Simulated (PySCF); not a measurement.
# How long does B3LYP take for C3H5NSi?

C3H5NSi (SMILES C#CC=N[SiH3]) has 10 atoms, and is taken here as neutral and with spin multiplicity 1. An NMR calculation at the B3LYP/pcSseg-2 level (257 basis functions) finished in 25 s in PySCF, on 1 thread of an Arm Neoverse V1.

Neighbour distances include: Si–N 1.75 Å, C–N 1.27 Å, C–C 1.21 to 1.44 Å, Si–H 1.49 to 1.50 Å. NMR calculations, computed with PySCF 2.14.0 (with in-house routines). Settings: pcSseg-2 (257 functions); density fitting. Each one ran with 1 thread of an Arm Neoverse V1.

| Method | Mean C shielding (ppm) | Mean H shielding (ppm) | HOMO–LUMO gap (eV) | Wall time |
| --- | --- | --- | --- | --- |
| OPBE | 72.1 | 25.82 | 3.29 | 34 s |
| PBE | 64.3 | 25.77 | 3.24 | 33 s |
| B3LYP | 65.1 | 26.15 | 5.22 | 25 s |
| BHandHLYP | 70.0 | 26.32 | 8.17 | 22 s |
| PBE0 | 68.3 | 25.96 | 5.65 | 27 s |

At the same numerical settings on the same kind of machine, PBE0 took about 0.82 times as long as PBE. A ratio under one can come from fewer iterations or a quieter host.

Each time is the wall time of a single run on a host shared with other jobs, which makes it rough. The results hold for the settings shown, and need not be converged.
